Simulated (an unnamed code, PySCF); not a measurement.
TaF4 at 12 levels of theory: results, times and hardware

TaF4 has 5 atoms, and is taken here as neutral and with spin multiplicity 2. A run at the CCSD(T)/def2-SVP level (88 basis functions) needed 5.0 min in PySCF, on 2 threads of an AMD EPYC 7R43 (Zen 3).

Neighbour distances: Ta–F 1.86 Å. Single points, computed with PySCF 2.14.0. Settings: unrestricted; density fitting; core potential. Each one ran with 2 threads of an AMD EPYC 7R43 (Zen 3).

Method     Basis                       Energy (hartree)  Correlation energy (hartree)  Wall time  Notes
PBE-D4     def2-TZVPP (180 functions)  −456.50801        –                             11 s
SVWN5      def2-TZVPP (180 functions)  −454.22582        –                             8.7 s
r²SCAN-D4  def2-TZVPP (180 functions)  −456.71981        –                             23 s
B3LYP-D4   def2-TZVPP (180 functions)  −456.86712        –                             9.9 s
PBE0-D4    def2-TZVPP (180 functions)  −456.44891        –                             2.0 min
ωB97M-V    def2-TZVPP (180 functions)  −456.66247        –                             70 s
B2PLYP     def2-TZVPP (180 functions)  −456.52548        –                             2.0 min    4 frozen orbitals
MP2        def2-TZVPP (180 functions)  −455.97472        −1.36729                      54 s       4 frozen orbitals
CCSD(T)    def2-SVP (88 functions)     −455.09329        −1.02060                      5.0 min    4 frozen orbitals

On like hardware and at like settings, r²SCAN-D4/def2-TZVPP took about 2.1 times as long as PBE-D4/def2-TZVPP, ωB97M-V/def2-TZVPP about 6.1 times and B2PLYP/def2-TZVPP about 10 times. No ratio to PBE-D4/def2-TZVPP is drawn for MP2/def2-TZVPP or CCSD(T)/def2-SVP, because of different settings or possibly different loads on the hosts.

Another geometry was used too. Neighbour distances: Ta–F 1.88 Å. Single points, computed with the unnamed code. Settings: def2-SVP (88 functions); unrestricted; core potential. Each one ran with 1 thread of an AMD EPYC 9R45 (Zen 5).

Method   Energy (hartree)  Correlation energy (hartree)  Notes
PBE      −455.99558        –
r²SCAN   −456.19816        –
HF       −454.07345        –
ωB97M-V  −456.13900        –
MP2      −455.07352        −1.00007                      4 frozen orbitals
CCSD(T)  −455.09362        −1.02017                      4 frozen orbitals

No ratio to PBE is drawn for the higher levels, since the runs differ in settings. MP2 gives 98 % of the correlation energy of CCSD(T).

The CCSD(T)/def2-SVP (PySCF) run was launched with:
    python input.py

Times are wall-clock times, each measured once on a host shared with other jobs, which makes it rough. Results belong to these settings; their convergence is not shown here.
